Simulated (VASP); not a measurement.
# What PBEsol and HSE06 cost for Si4Cl2

The system is a slab of composition Si4Cl2. A run at the HSE06 level (6 atoms, 3×3×1 k mesh) finished in 1.8 min in VASP, on one NVIDIA H100 GPU and 1 MPI rank on an AMD EPYC 7R13 (Zen 3).

Cell: 6 atoms, edges of 3.840, 3.840 and 39.200 Å, angles of 90°, 90° and 120°. Single point with forces, stress and fields on a grid, computed with VASP 6.6.1. Settings: plane waves to 520 eV with PAW (Cl, Si); a 3×3×1 k mesh; no spin polarisation. HSE06 (PRECFOCK = Fast) took 1.8 min on one NVIDIA H100 GPU and 1 MPI rank on an AMD EPYC 7R13 (Zen 3). Result: gap 2.06 eV, largest force 0.198 eV/Å.

The time of HSE06 includes a first step with PBE, which took 22 s.

Another structure of this composition: 6 atoms, edges of 3.840, 3.840 and 16.000 Å, angles of 90°, 90° and 120°. Single point with forces and stress, run with VASP 6.6.1. Settings: plane waves to 520 eV with PAW (Cl, Si); a 6×6×1 k mesh; no spin polarisation. PBEsol took 28 s on one NVIDIA H100 GPU and 1 MPI rank on an AMD EPYC 7R13 (Zen 3). Result: gap 0.99 eV, largest force 0.038 eV/Å.

Each step of the HSE06 run was launched with `mpirun -np 1 vasp_std > vasp.out`.

Each time is the wall time of a single run on a host shared with other jobs, which makes it rough. Other jobs may have used the GPU too. Gaps lie between the cell's highest filled and lowest empty level on the k mesh. The results hold for the settings shown, and need not be converged.
